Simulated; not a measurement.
# How long does PBE0 take for C2H5BCl2?

C2H5BCl2 has 10 atoms, and is taken here as neutral and with spin multiplicity 3, which need not be its ground state. A run at the PBE0-D4/def2-TZVP level (197 basis functions) finished in 16 s, on 4 threads of an Intel Xeon at 2.5 GHz. Every run below took under a minute.

Neighbour distances: B–Cl 1.76 Å, C–C 1.54 Å, B–C 1.56 Å, C–H 1.10 Å. Single points, run with an electronic-structure code. Settings: def2-TZVP (197 functions); unrestricted; no search from other starts. Each one ran with 4 threads of an Intel Xeon at 2.5 GHz.
- PBE-D4 (started from an earlier run): 7.0 s; energy −1023.92096 hartree
- r²SCAN-D4 (started from an earlier run): 12 s; energy −1024.31478 hartree
- PBE0-D4: 16 s; energy −1024.00118 hartree

No ratio to PBE-D4 is drawn for r²SCAN-D4 or PBE0-D4, because of different settings or a start from an earlier run.

The PBE0-D4 run was launched with `dft run in.yaml --threads 4 --pin off --events-out ev --progress --plain --max-ram 3916MiB`.

Times are wall-clock times, each measured once on a shared host, where other jobs can slow it. The times of the program are those of a development build of December 2026. The results hold for the settings shown, and need not be converged.
